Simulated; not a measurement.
How long does CCSD(T) take for CH4N2OSi?

CH4N2OSi has 9 atoms, and is taken here as neutral and with spin multiplicity 1. A run at the CCSD(T)/def2-TZVPP level (222 basis functions) needed 2.3 min, on 2 threads of an Arm Neoverse V1. Every run below took under five minutes.

Neighbour distances include: Si–N 1.75 to 1.77 Å, Si–C 2.09 Å, C–O 1.33 Å, C–N 1.30 to 1.38 Å. Single points, computed with an electronic-structure code. Hardware for each run: 2 threads of an Arm Neoverse V1.

Method     Basis                       Energy (hartree)  Correlation energy (hartree)  HOMO–LUMO gap (eV)  Dipole (D)  Wall time  Notes
LDA        def2-TZVPP (222 functions)  −511.92213        –                             4.86                –           1.6 s
revPBE-D4  def2-TZVPP (222 functions)  −514.74673        –                             4.92                –           2.7 s
B97M-V     def2-TZVPP (222 functions)  −514.73880        –                             5.42                –           12 s
r²SCAN-D4  def2-TZVPP (222 functions)  −514.71129        –                             5.57                1.75        7.0 s      also forces
BHLYP-D4   def2-TZVPP (222 functions)  −514.73434        –                             9.07                –           4.1 s
HSE06-D4   def2-TZVPP (222 functions)  −514.46915        –                             6.29                –           4.3 s
PBE0-D4    def2-TZVPP (222 functions)  −514.48671        –                             7.07                –           3.8 s
B2PLYP     def2-TZVPP (222 functions)  −514.56750        –                             –                   –           7.5 s      9 frozen orbitals
MP2        def2-QZVPP (418 functions)  −514.00876        −0.97421                      –                   –           26 s       9 frozen orbitals
RPA@PBE    def2-TZVPP (222 functions)  −514.38301        −1.43224                      –                   –           7.5 s      9 frozen orbitals
CCSD(T)    def2-TZVPP (222 functions)  −513.98214        −0.96737                      –                   –           2.3 min    9 frozen orbitals

With matching settings and hardware, B2PLYP/def2-TZVPP took about 4.6 times as long as LDA/def2-TZVPP, RPA@PBE/def2-TZVPP about 4.6 times and CCSD(T)/def2-TZVPP about 84 times. No ratio to LDA/def2-TZVPP is drawn for r²SCAN-D4/def2-TZVPP or MP2/def2-QZVPP, since the runs differ in settings.

The CCSD(T)/def2-TZVPP run was launched with:
    dft run in.yaml --threads 2 --pin off --events-out ev --progress --plain --max-ram 4352MiB

Each time is the wall time of a single run on a host shared with other jobs, which makes it rough. The program was a development build of December 2026, and later builds may differ in speed. Unless noted, its times include a search for a lower state from other starts. Results belong to these settings; their convergence is not shown here.
